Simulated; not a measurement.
# The cost of calculations on YbNb2Se4

The system is a crystal of composition YbNb2Se4. A run at the r²SCAN level (7 atoms, 8×8×8 k mesh) finished in 2.2 min, on 1 thread of an Intel Xeon Platinum 8259CL (Cascade Lake).

Cell: 7 atoms, space group I4/mmm, edges of 5.757 Å, angles of 106.8°, 106.8° and 115°, 20.83 Å³ per atom. Single points with forces and stress, run with an electronic-structure code. Settings: no spin polarisation. Each run used 1 thread of an Intel Xeon Platinum 8259CL (Cascade Lake).
- PBE (plane waves to 420 eV with PAW; 6×6×6 mesh): 31 s; no gap, pressure 0.2 GPa, largest force 0.011 eV/Å
- r²SCAN (plane waves to 500 eV with PAW; 8×8×8 mesh): 2.2 min; no gap, pressure −0.5 GPa, largest force 0.228 eV/Å

No cost ratio is given, since the runs differ in settings.

The r²SCAN run was launched with `dft run input.yaml --threads 1 --pin off --max-ram 2560MiB --backend cpu --events-out ev --progress --plain --runs-dir out`.

Times are wall-clock times, each measured once on a host shared with other jobs, which makes it rough. The times of the program are those of a development build of December 2026. The results hold for the settings shown, and need not be converged.
